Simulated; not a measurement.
# The cost of calculations on CH5GaSn

CH5GaSn has 8 atoms, and is taken here as neutral and with spin multiplicity 3, which need not be its ground state. A run at the B2PLYP/def2-mTZVP level (106 basis functions) finished in 31 s, on 2 threads of an Arm Neoverse N1. Every run below took under a minute.

Neighbour distances: Sn–C 2.14 Å, Ga–C 2.03 Å, Sn–H 1.71 Å, C–H 1.10 Å. Single points, computed with an electronic-structure code. Settings: def2-mTZVP (106 functions); unrestricted; core potential. Hardware for each run: 2 threads of an Arm Neoverse N1.
- B3LYP5: 29 s; energy −2180.02585 hartree
- B2PLYP (14 frozen orbitals): 31 s; energy −2179.43886 hartree

No cost ratio is given, because of searches for a lower state.

The B2PLYP run was launched with `dft run in.yaml --threads 2 --pin off --events-out ev --progress --plain --max-ram 4352MiB`.

Times are wall-clock times, each measured once on a shared host, where other jobs can slow it. The program was a development build of December 2026, and later builds may differ in speed. Unless noted, its times include a search for a lower state from other starts. Results belong to these settings; their convergence is not shown here.
